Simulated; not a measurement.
# Timings for C4H7NSSi2: r²SCAN, CCSD(T) and more

C4H7NSSi2 (SMILES N#CCC#C[SiH2]S[SiH3]) has 15 atoms, and is taken here as neutral and with spin multiplicity 1. A run at the CCSD(T)/def2-SVP level (159 basis functions) needed 41 s, on 4 threads of an Arm Neoverse V1. Every run below took under a minute.

Neighbour distances include: Si–S 2.15 to 2.17 Å, Si–C 1.83 Å, C–N 1.16 Å, C–C 1.22 to 1.47 Å. Single points, computed with an electronic-structure code. Hardware for each run: 4 threads of an Arm Neoverse V1.

| Method | Basis | Energy (hartree) | Correlation energy (hartree) | Wall time | Notes |
| --- | --- | --- | --- | --- | --- |
| MP2 | def2-TZVPP (379 functions) | −1186.71924 | −1.22102 | 15 s | 20 frozen orbitals |
| CCSD(T) | def2-SVP (159 functions) | −1186.01314 | −1.09759 | 41 s | 20 frozen orbitals |

No cost ratio is given, since the runs differ in settings.

Another geometry was used too. Neighbour distances include: Si–S 2.15 to 2.16 Å, Si–C 1.85 Å, C–N 1.14 Å, C–C 1.20 to 1.45 Å. Single point, run with an electronic-structure code. Settings: def2-SVP (159 functions); no search from other starts. r²SCAN-D4 took 2.5 s on 4 threads of an Arm Neoverse V1. Result: energy −1187.86019 hartree.

The CCSD(T)/def2-SVP run was launched with `dft run input.yaml --threads 4 --pin off --max-ram 7830MiB --events-out events.jsonl --progress --plain --runs-dir runs`.

Each time is the wall time of a single run on a host shared with other jobs, which makes it rough. The times of the program are those of a development build of December 2026. Unless noted, its times include a search for a lower state from other starts. Results belong to these settings; their convergence is not shown here.
